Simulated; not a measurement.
# CH4NS: results and run times by method

CH4NS has 7 atoms, and is taken here as neutral and with spin multiplicity 2. A run at the CCSD(T)/def2-TZVPP level (160 basis functions) needed 92 s, on 2 threads of an Arm Neoverse V2. Every run below took under five minutes.

Neighbour distances: C–N 1.24 Å, S–H 1.34 to 1.35 Å, C–H 1.10 Å. No bond of normal length joins CH2N and H2S, which come within 2.35 Å. Single points, computed with an electronic-structure code. Settings: def2-TZVPP (160 functions); unrestricted. Each one ran with 2 threads of an Arm Neoverse V2.
- PBE-D4: 2.4 s; energy −493.13498 hartree
- r²SCAN-D4: 5.5 s; energy −493.34334 hartree
- B3LYP-D4: 3.4 s; energy −493.45714 hartree
- PBE0-D4: 3.3 s; energy −493.17247 hartree
- ωB97M-V: 10 s; energy −493.35630 hartree
- CCSD(T) (7 frozen orbitals): 92 s; energy −492.75996 hartree, correlation energy −0.58270 hartree

No ratio to PBE-D4 is drawn for the higher levels, because of different settings or searches for a lower state. ⟨S²⟩ of the unrestricted determinant reaches 0.92, against 0.75 for a pure spin state.

The CCSD(T) run was launched with `dft run in.yaml --threads 2 --pin off --events-out ev --progress --plain --max-ram 4352MiB`.

Times are wall-clock times, each measured once on a shared host, where other jobs can slow it. The program was a development build of December 2026, and later builds may differ in speed. Unless noted, its times include a search for a lower state from other starts. Results belong to these settings; their convergence is not shown here.
